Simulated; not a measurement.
# Timings for C2H9GeNSi2: r²SCAN, CCSD(T) and more

C2H9GeNSi2 has 15 atoms, and is taken here as neutral and with spin multiplicity 1. A run at the CCSD(T)/def2-SVP level (155 basis functions) finished in 38 s, on 4 threads of an Arm Neoverse V1. Every run below took under a minute.

Neighbour distances include: Ge–Si 2.73 Å, Ge–N 1.89 Å, Ge–C 1.97 Å, Si–N 1.74 to 1.77 Å. Single points, computed with an electronic-structure code. Each one ran with 4 threads of an Arm Neoverse V1.
- MP2 (def2-TZVPP, 351 functions; 22 frozen orbitals): 14 s; energy −2789.78101 hartree, correlation energy −1.02637 hartree
- CCSD(T) (def2-SVP, 155 functions; 22 frozen orbitals): 38 s; energy −2789.07346 hartree, correlation energy −0.94478 hartree

No cost ratio is given, since the runs differ in settings.

Another geometry was used too. Neighbour distances include: Ge–Si 2.76 Å, Ge–N 1.87 Å, Ge–C 1.97 Å, Si–N 1.73 to 1.74 Å. Single point, run with an electronic-structure code. Settings: def2-SVP (155 functions); no search from other starts. r²SCAN-D4 took 2.8 s on 4 threads of an Arm Neoverse V1. Result: energy −2791.68790 hartree.

The CCSD(T)/def2-SVP run was launched with `dft run input.yaml --threads 4 --pin off --max-ram 7830MiB --events-out events.jsonl --progress --plain --runs-dir runs`.

Each time is the wall time of a single run on a host shared with other jobs, which makes it rough. The program was a development build of December 2026, and later builds may differ in speed. Unless noted, its times include a search for a lower state from other starts. The results hold for the settings shown, and need not be converged.
